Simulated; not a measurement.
# How long does CCSD(T) take for GaH4O2?

GaH4O2 has 7 atoms, and is taken here with a charge of +1 and with spin multiplicity 1. A run at the CCSD(T)/def2-TZVPP level (166 basis functions) finished in 32 s, on 2 threads of an AMD EPYC 7R43 (Zen 3). Every run below took under a minute.

Neighbour distances: Ga–O 2.05 Å, O–O 1.42 Å, Ga–H 1.53 Å, O–H 0.97 Å. Single points, computed with an electronic-structure code. Settings: def2-TZVPP (166 functions). Each run used 2 threads of an AMD EPYC 7R43 (Zen 3).

| Method | Energy (hartree) | Correlation energy (hartree) | HOMO–LUMO gap (eV) | Wall time | Notes |
| --- | --- | --- | --- | --- | --- |
| PBE-D4 | −2076.95699 | – | – | 1.8 s |  |
| r²SCAN-D4 | −2077.31724 | – | – | 3.5 s |  |
| B3LYP-D4 | −2077.46302 | – | – | 1.9 s |  |
| PBE0-D4 | −2076.99027 | – | 7.89 | 1.8 s |  |
| ωB97M-V | −2077.24767 | – | – | 5.5 s |  |
| CCSD(T) | −2075.76133 | −0.74286 | – | 32 s | 11 frozen orbitals |

On like hardware and at like settings, r²SCAN-D4 took about 1.9 times as long as PBE-D4, ωB97M-V about 3.0 times and CCSD(T) about 17 times.

The CCSD(T) run was launched with `dft run in.yaml --threads 2 --pin off --events-out ev --progress --plain --max-ram 4352MiB`.

Times are wall-clock times, each measured once on a host shared with other jobs, which makes it rough. The times of the program are those of a development build of December 2026. Unless noted, its times include a search for a lower state from other starts. Results belong to these settings; their convergence is not shown here.
